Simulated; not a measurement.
# The cost of calculations on C5H8O2

C5H8O2 (SMILES C=C(C)OC(C)=O) has 15 atoms, and is taken here as neutral and with spin multiplicity 1. A geometry optimisation at the B3LYP-D4/def2-TZVP level (265 basis functions) needed 4.3 min, on 4 threads of an AMD EPYC (Zen 3). Every run below took under five minutes.

Neighbour distances at the start: C–O 1.21 to 1.40 Å, C–C 1.34 to 1.51 Å, C–H 1.10 to 1.11 Å. Geometry optimisations, computed with an electronic-structure code.
- PBE-D4 (def2-SVP, 138 functions): 7.4 s on 4 threads of an AMD EPYC 9R45 (Zen 5); energy −345.12886 hartree, dipole 1.55 D
- r²SCAN-D4 (def2-TZVP, 265 functions): 3.9 min on 4 threads of an AMD EPYC (Zen 3); energy −345.73694 hartree, dipole 1.74 D
- HF (6-31G*, 121 functions): 11 s on 4 threads of an AMD EPYC 9R45 (Zen 5); energy −343.71988 hartree, dipole 1.84 D
- B3LYP-D4 (def2-TZVP, 265 functions): 4.3 min on 4 threads of an AMD EPYC (Zen 3); energy −345.95108 hartree, dipole 1.73 D
- PBE0-D4 (def2-TZVP, 265 functions): 36 s on 8 threads of an Intel Xeon Platinum 8488C (Sapphire Rapids); energy −345.53509 hartree, dipole 1.75 D

No ratio to PBE-D4/def2-SVP is drawn for r²SCAN-D4/def2-TZVP, B3LYP-D4/def2-TZVP or PBE0-D4/def2-TZVP, since the runs differ in hardware and settings.

The B3LYP-D4/def2-TZVP run was launched with `dft run input.yaml --threads 4 --pin off --max-ram 10240MiB --backend cpu --events-out ev --progress --plain --runs-dir out`.

Times are wall-clock times, each measured once on a host shared with other jobs, which makes it rough. The times of the program are those of a development build of December 2026. Unless noted, its times include a search for a lower state from other starts. The results hold for the settings shown, and need not be converged.
